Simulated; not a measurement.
# C2H9BSe at 3 levels of theory: results, times and hardware

C2H9BSe has 13 atoms, and is taken here with a charge of +1 and with spin multiplicity 2. A run at the PBE0-D4/def2-TZVP level (195 basis functions) finished in 8.0 s, on 4 threads of an Arm Neoverse V2, building on an earlier run. Every run below took under a minute.

Neighbour distances: C–Se 1.93 Å, B–Se 2.07 Å, C–H 1.10 Å, B–H 1.22 Å. Single points, run with an electronic-structure code. Settings: def2-TZVP (195 functions); unrestricted; no search from other starts; started from an earlier run. Hardware for each run: 4 threads of an Arm Neoverse V2.
- PBE-D4: 5.0 s; energy −2507.18096 hartree
- r²SCAN-D4: 34 s; energy −2507.61628 hartree
- PBE0-D4: 8.0 s; energy −2507.27692 hartree

No ratio to PBE-D4 is drawn for r²SCAN-D4 or PBE0-D4, because of a start from an earlier run.

The PBE0-D4 run was launched with `dft run in.yaml --threads 4 --pin off --events-out ev --progress --plain --max-ram 3916MiB`.

Times are wall-clock times, each measured once on a host shared with other jobs, which makes it rough. The program was a development build of December 2026, and later builds may differ in speed. Results belong to these settings; their convergence is not shown here.
